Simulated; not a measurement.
# C2H10B2Si at 4 levels of theory: results, times and hardware

C2H10B2Si (SMILES BCBC[SiH3]) has 15 atoms, and is taken here as neutral and with spin multiplicity 1. A run at the CCSD(T)/def2-SVP level (124 basis functions) finished in 23 s, on 2 threads of an Intel Xeon at 2.5 GHz (Skylake/Cascade Lake). Every run below took under a minute.

Neighbour distances include: Si–C 1.90 Å, B–C 1.55 to 1.57 Å, Si–H 1.49 to 1.50 Å, C–H 1.10 to 1.11 Å. Single points, run with an electronic-structure code. Hardware for each run: 2 threads of an Intel Xeon at 2.5 GHz (Skylake/Cascade Lake).

| Method | Basis | Energy (hartree) | Correlation energy (hartree) | HOMO–LUMO gap (eV) | Dipole (D) | Wall time | Notes |
| --- | --- | --- | --- | --- | --- | --- | --- |
| PBE0 | def2-SVPD (184 functions) | −420.91588 | – | 6.94 | 1.29 | 12 s | also forces |
| MP2 | def2-TZVPP (306 functions) | −420.58502 | −0.68548 | – | – | 17 s | 9 frozen orbitals |
| CCSD(T) | def2-SVP (124 functions) | −420.31282 | −0.65556 | – | – | 23 s | 9 frozen orbitals |

No ratio to PBE0/def2-SVPD is drawn for MP2/def2-TZVPP or CCSD(T)/def2-SVP, since the runs differ in settings.

Another geometry was used too. Neighbour distances include: Si–C 1.91 Å, B–C 1.55 to 1.58 Å, Si–H 1.46 to 1.47 Å, C–H 1.09 Å. Single point, run with an electronic-structure code. Settings: def2-SVP (124 functions); no search from other starts. r²SCAN-D4 took 4.5 s on 2 threads of an Intel Xeon at 2.5 GHz (Skylake/Cascade Lake). Result: energy −421.08682 hartree.

The CCSD(T)/def2-SVP run was launched with `dft run input.yaml --threads 2 --pin off --max-ram 4350MiB --events-out events.jsonl --progress --plain --runs-dir runs`.

Each time is the wall time of a single run on a shared host, where other jobs can slow it. The times of the program are those of a development build of December 2026. Unless noted, its times include a search for a lower state from other starts. Results belong to these settings; their convergence is not shown here.
